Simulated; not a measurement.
# C6H5ClS at 2 levels of theory: results, times and hardware

C6H5ClS (SMILES C=c1cc(Cl)c(=C)s1) has 13 atoms, and is taken here as neutral and with spin multiplicity 1. A run at the r²SCAN-D4/def2-SVP level (145 basis functions) needed 1.8 s, on 4 threads of an Arm Neoverse V2.

Neighbour distances: C–Cl 1.71 Å, C–S 1.77 Å, C–C 1.33 to 1.45 Å, C–H 1.07 to 1.08 Å. Single points, computed with an electronic-structure code. Each one ran with 4 threads of an Arm Neoverse V2.

| Method | Basis | Energy (hartree) | Wall time | Notes |
| --- | --- | --- | --- | --- |
| r²SCAN-D4 | def2-SVP (145 functions) | −1089.36647 | 1.8 s | no search from other starts |
| HF | STO-3G (53 functions) | −1075.01799 | 0.20 s |  |

No ratio is drawn from the two times, since the runs differ in settings.

The r²SCAN-D4/def2-SVP run was launched with `dft run input.yaml --threads 4 --pin off --max-ram 7830MiB --events-out events.jsonl --progress --plain --runs-dir runs`.

Times are wall-clock times, each measured once on a shared host, where other jobs can slow it. The times of the program are those of a development build of December 2026. Unless noted, its times include a search for a lower state from other starts. Results belong to these settings; their convergence is not shown here.
